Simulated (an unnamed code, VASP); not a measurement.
# Mg4In4As4Se4: results and run times by method

The system is an interface cell of composition Mg4In4As4Se4. A run at the HSE06 level (16 atoms, 4×4×1 k mesh) needed 92 s in the unnamed code, on 4 threads of an AMD EPYC 9R45 (Zen 5).

Cell: 16 atoms, edges of 4.305, 6.087 and 16.878 Å, angles of 90°. Single points with fields on a grid, computed with the unnamed code. Settings: no spin polarisation. Hardware for each run: 4 threads of an AMD EPYC 9R45 (Zen 5).

| Method | Basis | k mesh | Gap (eV) | Largest force (eV/Å) | Wall time | Notes |
| --- | --- | --- | --- | --- | --- | --- |
| r²SCAN | PAW (an earlier set), 500 eV | 6×4×2 | 0.86 | 0.050 | 26 s | also forces |
| HSE06 | PAW (an earlier set), 420 eV | 4×4×1 | 1.12 | – | 92 s |  |

No cost ratio is given, since the runs differ in settings.

The cell is the same as above. Single points with forces and stress, computed with VASP 6.6.1. Settings: a 6×4×2 k mesh; no spin polarisation.

| Method | Basis | Gap (eV) | Largest force (eV/Å) | Notes |
| --- | --- | --- | --- | --- |
| PBEsol | PAW (As, In_d, Mg, Se), 520 eV | 0.33 | 0.013 |  |
| r²SCAN | PAW (As, In_d, Mg, Se), 580 eV | 0.86 | 0.073 | also fields on a grid |

r²SCAN includes a first step with PBE.

The HSE06 run was launched with `dft run input.yaml --threads 4 --pin off --max-ram 10240MiB --backend cpu --events-out ev --progress --plain --runs-dir out`.

Each time is the wall time of a single run on a host shared with other jobs, which makes it rough. The times of the unnamed code are those of a development build of December 2026. Gaps lie between the cell's highest filled and lowest empty level on the k mesh. The results hold for the settings shown, and need not be converged.
